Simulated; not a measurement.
# The cost of calculations on CH3AlFSi

CH3AlFSi (SMILES [CH3][Al][Si]F) has 7 atoms, and is taken here as neutral and with spin multiplicity 2. A run at the r²SCAN-D4/def2-SVP level (79 basis functions) finished in 4.5 s, on 1 thread of an Intel Xeon Platinum 8259CL (Cascade Lake). Every run below took under ten seconds.

Neighbour distances: Al–Si 2.35 Å, Si–F 1.70 Å, Al–C 2.04 Å, C–H 1.10 Å. Single points, computed with an electronic-structure code. Settings: unrestricted. Each run used 1 thread of an Intel Xeon Platinum 8259CL (Cascade Lake).

| Method | Basis | Energy (hartree) | Wall time | Notes |
| --- | --- | --- | --- | --- |
| r²SCAN-D4 | def2-SVP (79 functions) | −671.24456 | 4.5 s | no search from other starts |
| HF | STO-3G (31 functions) | −661.70484 | 0.60 s |  |

No ratio is drawn from the two times, since the runs differ in settings.

The r²SCAN-D4/def2-SVP run was launched with `dft run input.yaml --threads 1 --pin off --max-ram 2610MiB --events-out events.jsonl --progress --plain --runs-dir runs`.

Each time is the wall time of a single run on a host shared with other jobs, which makes it rough. The times of the program are those of a development build of December 2026. Unless noted, its times include a search for a lower state from other starts. The results hold for the settings shown, and need not be converged.
